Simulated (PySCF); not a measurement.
# Timings for C6H9PS: mPW1PW91 and PBE0

C6H9PS (SMILES Cc1pc(C)c(C)s1) has 17 atoms, and is taken here as neutral and with spin multiplicity 1. An NMR calculation at the PBE0/pcSseg-1 level (195 basis functions) needed 28 s in PySCF, on 1 thread of an Arm Neoverse V2. Every run below took under a minute.

Neighbour distances: C–S 1.73 Å, C–P 1.71 to 1.78 Å, C–C 1.36 to 1.50 Å, C–H 1.09 Å. NMR calculations with field gradients, run with PySCF 2.14.0 (with in-house routines). Settings: density fitting. Each run used 1 thread of an Arm Neoverse V2.
- PBE0 (pcSseg-1, 195 functions): 28 s; mean C shielding 93.7 ppm, mean H shielding 29.10 ppm, HOMO–LUMO gap 5.34 eV
- mPW1PW91 (pcseg-1, 165 functions): 21 s; mean C shielding 101.9 ppm, mean H shielding 29.22 ppm, HOMO–LUMO gap 5.32 eV

No cost ratio is given, since the runs differ in settings.

Each time is the wall time of a single run on a shared host, where other jobs can slow it. Results belong to these settings; their convergence is not shown here.
